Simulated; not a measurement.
# MgAl15O24 at 3 levels of theory: results, times and hardware

The system is a supercell of composition MgAl15O24 with a charge of −1 per cell. A run at the HSE06 level (40 atoms, 1×1×1 shifted k mesh) finished in 11 s, on one NVIDIA H100 GPU and 2 threads of an AMD EPYC 7R13 (Zen 3), building on an earlier run. Every run below took under a minute.

Cell: 40 atoms, edges of 5.181, 10.361 and 10.361 Å, angles of 55.3°, 8.76 Å³ per atom. Single points with forces, computed with an electronic-structure code. Settings: a 1×1×1 shifted k mesh; no spin polarisation. Hardware for each run: one NVIDIA H100 GPU and 2 threads of an AMD EPYC 7R13 (Zen 3).

| Method | Basis | Gap (eV) | Largest force (eV/Å) | Wall time | Notes |
| --- | --- | --- | --- | --- | --- |
| PBE | PAW (an earlier set), 550 eV | 6.73 | 0.004 | 15 s |  |
| r²SCAN | PAW (an earlier set), 500 eV | 7.62 | 0.116 | 14 s |  |
| HSE06 | PAW (an earlier set), 420 eV | 8.68 | 0.164 | 11 s | started from an earlier run; also populations and analysis of states |

No ratio to PBE is drawn for r²SCAN or HSE06, since the runs differ in settings.

Each time is the wall time of a single run on a shared host, where other jobs can slow it. Other jobs may have used the GPU too. The times of the program are those of a development build of December 2026. Gaps lie between the cell's highest filled and lowest empty level on the k mesh. The 1×1×1 mesh is coarse, and a denser one would cost more. The results hold for the settings shown, and need not be converged.
